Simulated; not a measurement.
# What HF and r²SCAN cost for C2H8B2Cl2

C2H8B2Cl2 has 14 atoms, and is taken here as neutral and with spin multiplicity 1. A run at the r²SCAN-D4/def2-SVP level (132 basis functions) took 3.3 s, on 2 threads of an Arm Neoverse V1. Every run below took under ten seconds.

Neighbour distances include: B–Cl 1.70 to 1.99 Å, C–C 1.53 Å, B–C 1.57 Å, C–H 1.09 to 1.10 Å. Single points, computed with an electronic-structure code. Each one ran with 2 threads of an Arm Neoverse V1.
- r²SCAN-D4 (def2-SVP, 132 functions; no search from other starts): 3.3 s; energy −1050.62998 hartree, HOMO–LUMO gap 3.69 eV
- HF (STO-3G, 46 functions): 0.26 s; energy −1037.42097 hartree

No cost ratio is given, since the runs differ in settings.

The r²SCAN-D4/def2-SVP run was launched with `dft run input.yaml --threads 2 --pin off --max-ram 6090MiB --events-out events.jsonl --progress --plain --runs-dir runs`.

Times are wall-clock times, each measured once on a host shared with other jobs, which makes it rough. The program was a development build of December 2026, and later builds may differ in speed. Unless noted, its times include a search for a lower state from other starts. The results hold for the settings shown, and need not be converged.
